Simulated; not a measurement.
# The cost of calculations on Ge2H6ClF

Ge2H6ClF has 10 atoms, and is taken here as neutral and with spin multiplicity 1. A geometry optimisation at the B3LYP-D4/def2-SVP level (126 basis functions) needed 61 s, on 4 threads of an Arm Neoverse V1.

Neighbour distances at the start: Ge–Ge 2.41 Å, Ge–F 1.77 Å, Ge–H 1.54 to 1.55 Å, Cl–H 1.34 Å. No bond of normal length joins Ge2H5F and HCl, which come within 1.79 Å. Geometry optimisation, computed with an electronic-structure code. Settings: def2-SVP (126 functions). B3LYP-D4 took 61 s on 4 threads of an Arm Neoverse V1. Result: energy −4717.05896 hartree, dipole 3.01 D.

Neighbour distances at the start: Ge–Ge 2.45 Å, Ge–F 1.77 Å, Ge–H 1.55 to 1.56 Å, Cl–H 1.34 Å. No bond of normal length joins Ge2H5F and HCl, which come within 1.86 Å. Geometry optimisation, computed with an electronic-structure code. Settings: def2-SVP (126 functions). PBE-D4 took 9.2 s on 4 threads of an AMD EPYC 9R45 (Zen 5). Result: energy −4716.01227 hartree, dipole 2.89 D.

The B3LYP-D4 run was launched with `dft run input.yaml --threads 4 --pin off --max-ram 5120MiB --backend cpu --events-out ev --progress --plain --runs-dir out`.

Times are wall-clock times, each measured once on a shared host, where other jobs can slow it. The program was a development build of December 2026, and later builds may differ in speed. Unless noted, its times include a search for a lower state from other starts. Results belong to these settings; their convergence is not shown here.
